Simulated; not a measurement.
# CH5AlBCaCl: results and run times by method

CH5AlBCaCl has 10 atoms, and is taken here as neutral and with spin multiplicity 1. A run at the r²SCAN-D4/def2-SVP level (113 basis functions) needed 3.3 s, on 2 threads of an Arm Neoverse V1. Every run below took under ten seconds.

Neighbour distances include: Ca–Cl 2.62 Å, Ca–Al 2.88 Å, Al–Cl 2.23 Å, Ca–C 2.45 Å. Single points, run with an electronic-structure code. Hardware for each run: 2 threads of an Arm Neoverse V1.
- r²SCAN-D4 (def2-SVP, 113 functions; no search from other starts): 3.3 s; energy −1445.68760 hartree
- HF (STO-3G, 46 functions): 0.26 s; energy −1428.19135 hartree

No ratio is drawn from the two times, since the runs differ in settings.

The r²SCAN-D4/def2-SVP run was launched with `dft run input.yaml --threads 2 --pin off --max-ram 4350MiB --events-out events.jsonl --progress --plain --runs-dir runs`.

Times are wall-clock times, each measured once on a shared host, where other jobs can slow it. The times of the program are those of a development build of December 2026. Unless noted, its times include a search for a lower state from other starts. The results hold for the settings shown, and need not be converged.
